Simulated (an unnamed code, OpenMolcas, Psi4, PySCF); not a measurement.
The cost of calculations on OF2

OF2 (SMILES FOF) has 3 atoms, and is taken here as neutral and with spin multiplicity 3, which need not be its ground state. A run at the CCSD(T)/cc-pVTZ level (90 basis functions) needed 38 s in the unnamed code, on 1 thread of an Arm Neoverse V2.

Neighbour distances: O–F 1.38 Å. Single points, run with the unnamed code. Settings: unrestricted.

Method   Basis                   Energy (hartree)  Correlation energy (hartree)  Wall time  Hardware                                       Notes
PBE      cc-pVTZ (90 functions)  −274.40533        –                             6.6 s      1 thread, Arm Neoverse V2
revPBE   cc-pVTZ (90 functions)  −274.57516        –                             6.6 s      1 thread, Arm Neoverse V2
r²SCAN   cc-pVTZ (90 functions)  −274.53979        –                             15 s       1 thread, Arm Neoverse V2
HF       cc-pVTZ (90 functions)  −273.44389        –                             6.3 s      1 thread, Arm Neoverse V2
B3LYP    cc-pVTZ (90 functions)  −274.64016        –                             7.5 s      1 thread, Arm Neoverse V2
HSE06    cc-pVTZ (90 functions)  −274.36096        –                             9.0 s      1 thread, Arm Neoverse V2
PBE0     cc-pVTZ (90 functions)  −274.37135        –                             8.4 s      1 thread, Arm Neoverse V2
B2PLYP   cc-pVTZ (90 functions)  −274.48163        –                             17 s       1 thread, Arm Neoverse V2                      3 frozen orbitals
MP2      cc-pVTZ (90 functions)  −274.14198        −0.69810                      8.7 s      1 thread, Arm Neoverse V2                      3 frozen orbitals
RPA@PBE  cc-pVTZ (90 functions)  −274.51820        −1.15641                      12 s       1 thread, Arm Neoverse V2                      3 frozen orbitals
CCSD(T)  cc-pVTZ (90 functions)  −274.20389        −0.76001                      38 s       1 thread, Arm Neoverse V2                      3 frozen orbitals
full CI  STO-3G (15 functions)   −269.73478        –                             0.91 s     1 thread, Intel Xeon 6975P-C (Granite Rapids)  3 frozen orbitals

No ratio to PBE/cc-pVTZ is drawn for the higher levels, because of different hardware or settings or searches for a lower state. MP2/cc-pVTZ gives 92 % of the correlation energy of CCSD(T)/cc-pVTZ. The T1 diagnostic reaches 0.069, so coupled cluster is less dependable here than usual.

The geometry is the same as above. Single points, run with Psi4 1.11. Settings: cc-pVTZ (90 functions); unrestricted. Hardware for each run: 1 thread of an Intel Xeon at 2.5 GHz (Skylake/Cascade Lake).

Method      Energy (hartree)  Correlation energy (hartree)  Dipole (D)  Notes
PBE         −274.40533        –                             0.57
r²SCAN      −274.53979        –                             0.71        also forces
HF          −273.43908        –                             1.30        also forces
B3LYP       −274.64016        –                             0.76
DSD-PBEP86  −274.26121        –                             –           3 frozen orbitals; density fitting for correlation
MP2         −274.15075        −0.71167                      –           3 frozen orbitals
MP3         −274.14980        −0.71071                      –           3 frozen orbitals
CCSD        −274.17460        −0.73551                      –           3 frozen orbitals

No ratio to PBE is drawn for the higher levels, since the runs differ in settings. MP2 gives 97 % of the correlation energy of CCSD. The T1 diagnostic reaches 0.060, so coupled cluster is less dependable here than usual. A busy host probably lengthened the runs of MP3 and CCSD.

The geometry is the same as above. Single points, computed with PySCF 2.14.0. Settings: cc-pVTZ (90 functions); unrestricted.

Method   Energy (hartree)  Correlation energy (hartree)  Dipole (D)  Hardware                         Notes
PBE      −274.40533        –                             0.57        1 thread, AMD EPYC 9R45 (Zen 5)
r²SCAN   −274.53979        –                             0.71        1 thread, AMD EPYC 9R45 (Zen 5)
PBE0     −274.37135        –                             0.80        1 thread, AMD EPYC 9R45 (Zen 5)
B2PLYP   −274.48269        –                             –           1 thread, Arm Neoverse V2        3 frozen orbitals
CCSD(T)  −274.20635        −0.76727                      –           1 thread, AMD EPYC 9R45 (Zen 5)  3 frozen orbitals

The geometry is the same as above. Single points, run with OpenMolcas 26.06. Settings: cc-pVTZ (90 functions); unrestricted. Each run used 1 thread of an Arm Neoverse V1.

Method  Energy (hartree)  Dipole (D)
PBE     −274.40533        0.57
r²SCAN  −274.53979        0.71
HF      −273.43908        1.30
B3LYP   −274.64016        0.76

The CCSD(T)/cc-pVTZ (unnamed code) run was launched with:
    dft run job.yaml --threads 1 --pin off --max-ram 3480MiB --events-out events.jsonl --progress --plain --runs-dir runs

Times are wall-clock times, each measured once on a host shared with other jobs, which makes it rough. The unnamed code was a development build of December 2026, and later builds may differ in speed. Unless noted, its times include a search for a lower state from other starts. Results belong to these settings; their convergence is not shown here.
